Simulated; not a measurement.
# C6H8F at 3 levels of theory: results, times and hardware

C6H8F (SMILES C[C+]1C=C(F)CC1) has 15 atoms, and is taken here with a charge of +1 and with spin multiplicity 1. A run at the CCSD(T)/def2-SVP level (138 basis functions) needed 25 s, on 4 threads of an Arm Neoverse V1. Every run below took under a minute.

Neighbour distances: C–F 1.28 Å, C–C 1.39 to 1.54 Å, C–H 1.09 to 1.11 Å. Single points, run with an electronic-structure code. Each run used 4 threads of an Arm Neoverse V1.

| Method | Basis | Energy (hartree) | Correlation energy (hartree) | Wall time | Notes |
| --- | --- | --- | --- | --- | --- |
| MP2 | def2-TZVPP (329 functions) | −332.36925 | −1.19130 | 7.2 s | 7 frozen orbitals |
| CCSD(T) | def2-SVP (138 functions) | −331.85439 | −1.05857 | 25 s | 7 frozen orbitals |

No cost ratio is given, since the runs differ in settings.

Another geometry was used too. Neighbour distances: C–F 1.29 Å, C–C 1.38 to 1.53 Å, C–H 1.08 to 1.10 Å. Single point, run with an electronic-structure code. Settings: def2-SVP (138 functions); no search from other starts. r²SCAN-D4 took 1.8 s on 4 threads of an Arm Neoverse V1. Result: energy −332.58341 hartree.

The CCSD(T)/def2-SVP run was launched with `dft run input.yaml --threads 4 --pin off --max-ram 7830MiB --events-out events.jsonl --progress --plain --runs-dir runs`.

Times are wall-clock times, each measured once on a host shared with other jobs, which makes it rough. The program was a development build of December 2026, and later builds may differ in speed. Unless noted, its times include a search for a lower state from other starts. The results hold for the settings shown, and need not be converged.
